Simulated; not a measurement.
# How long does PBE0 take for C10BrCo3O9?

C10BrCo3O9 has 23 atoms, and is taken here as neutral and with spin multiplicity 3, which need not be its ground state. A run at the PBE0-D4/def2-TZVP level (772 basis functions) needed 32 s, on one NVIDIA H100 GPU and 2 threads of an AMD EPYC 7R13 (Zen 3). Every run below took under a minute.

Neighbour distances: Co–Co 2.46 Å, C–Br 1.88 Å, Co–C 1.76 to 1.89 Å, C–O 1.16 Å. Single points, run with an electronic-structure code. Settings: def2-TZVP (772 functions); unrestricted; no search from other starts; density fitting. Each one ran with one NVIDIA H100 GPU and 2 threads of an AMD EPYC 7R13 (Zen 3).
- PBE-D4 (started from an earlier run): 20 s; energy −7779.19709 hartree
- r²SCAN-D4 (started from an earlier run): 25 s; energy −7780.74297 hartree
- PBE0-D4: 32 s; energy −7779.00823 hartree

No ratio to PBE-D4 is drawn for r²SCAN-D4 or PBE0-D4, because of different settings or a start from an earlier run. ⟨S²⟩ of the unrestricted determinant reaches 2.25, against 2.00 for a pure spin state.

The PBE0-D4 run was launched with `dft run in.yaml --threads 2 --pin off --events-out ev --progress --plain --max-ram 22528MiB --backend cuda --devices 0, --max-vram 18GiB`.

Times are wall-clock times, each measured once on a shared host, where other jobs can slow it. Other jobs may have used the GPU too. The times of the program are those of a development build of December 2026. Results belong to these settings; their convergence is not shown here.
